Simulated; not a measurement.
# What HF and r²SCAN cost for CH6AlGaSn

CH6AlGaSn has 10 atoms, and is taken here as neutral and with spin multiplicity 1. A run at the r²SCAN-D4/def2-SVP level (120 basis functions) finished in 3.6 s, on 2 threads of an Arm Neoverse V1. Every run below took under ten seconds.

Neighbour distances include: Sn–C 2.18 Å, Ga–Al 2.76 Å, Al–C 2.07 Å, Sn–H 1.91 Å. Single points, computed with an electronic-structure code. Each one ran with 2 threads of an Arm Neoverse V1.

| Method | Basis | Energy (hartree) | Wall time | Notes |
| --- | --- | --- | --- | --- |
| r²SCAN-D4 | def2-SVP (120 functions) | −2422.90494 | 3.6 s | no search from other starts; core potential |
| HF | STO-3G (65 functions) | −8143.86954 | 5.1 s |  |

No ratio is drawn from the two times, since the runs differ in settings.

The r²SCAN-D4/def2-SVP run was launched with `dft run input.yaml --threads 2 --pin off --max-ram 4350MiB --events-out events.jsonl --progress --plain --runs-dir runs`.

Times are wall-clock times, each measured once on a host shared with other jobs, which makes it rough. The program was a development build of December 2026, and later builds may differ in speed. Unless noted, its times include a search for a lower state from other starts. Results belong to these settings; their convergence is not shown here.
